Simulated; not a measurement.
Timings for Ti2Se: PBE and r²SCAN

The system is a crystal of composition Ti2Se. A relaxation of cell and atoms at the r²SCAN level (6 atoms, 6×6×2 k mesh) finished in 95 s, on 1 thread of a virtual AMD Turin (Zen 5).

Starting cell: 6 atoms, space group P6_3/mmc, edges of 3.305, 3.305 and 11.474 Å, angles of 90°, 90° and 120°, 18.09 Å³ per atom. Relaxation of cell and atoms, run with an electronic-structure code. Settings: plane waves to 500 eV with PAW; a 6×6×2 k mesh; no spin polarisation. r²SCAN took 95 s on 1 thread of a virtual AMD Turin (Zen 5). Result: relaxed volume 17.55 Å³/atom, no gap.

Starting cell: 6 atoms, space group P6_3/mmc, edges of 3.294, 3.294 and 11.313 Å, angles of 90°, 90° and 120°, 17.72 Å³ per atom. Relaxation of cell and atoms, run with an electronic-structure code. Further output: fields on a grid. Settings: plane waves to 420 eV with PAW; a 12×12×4 k mesh; no spin polarisation. PBE took 77 s on 1 thread of an Intel Xeon at 2.7 GHz. Result: relaxed volume 17.65 Å³/atom, no gap.

The r²SCAN run was launched with:
    dft run input.yaml --threads 1 --pin off --max-ram 2560MiB --backend cpu --events-out ev --progress --plain --runs-dir out

Times are wall-clock times, each measured once on a host shared with other jobs, which makes it rough. The times of the program are those of a development build of December 2026. Results belong to these settings; their convergence is not shown here.
